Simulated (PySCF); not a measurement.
# The cost of calculations on C3H6AlClSi

C3H6AlClSi (SMILES [Cl][AlH][CH]1C=C[SiH2]1) has 12 atoms, and is taken here as neutral and with spin multiplicity 1. A TDDFT calculation at the B3LYP/def2-SVPD level (183 basis functions) finished in 45 s in PySCF, on 1 thread of an Arm Neoverse N1.

Neighbour distances include: Al–Cl 2.03 Å, Si–C 1.88 to 1.96 Å, Al–C 1.98 Å, C–C 1.34 to 1.50 Å. TDDFT calculation with polarisability, run with PySCF 2.14.0 (with in-house routines). Settings: def2-SVPD (183 functions); density fitting. B3LYP (8 singlets and 3 triplets) took 45 s on 1 thread of an Arm Neoverse N1. Result: lowest singlet excitation 4.55 eV, HOMO–LUMO gap 5.51 eV.

The geometry is the same as above. NMR calculation with field gradients and fields on a grid, run with PySCF 2.14.0 (with in-house routines). Settings: pcSseg-1 (153 functions); density fitting. PBE0 took 44 s on 1 thread of an Arm Neoverse N1. Result: mean C shielding 75.7 ppm, mean H shielding 26.56 ppm, HOMO–LUMO gap 5.91 eV.

Times are wall-clock times, each measured once on a shared host, where other jobs can slow it. The results hold for the settings shown, and need not be converged.
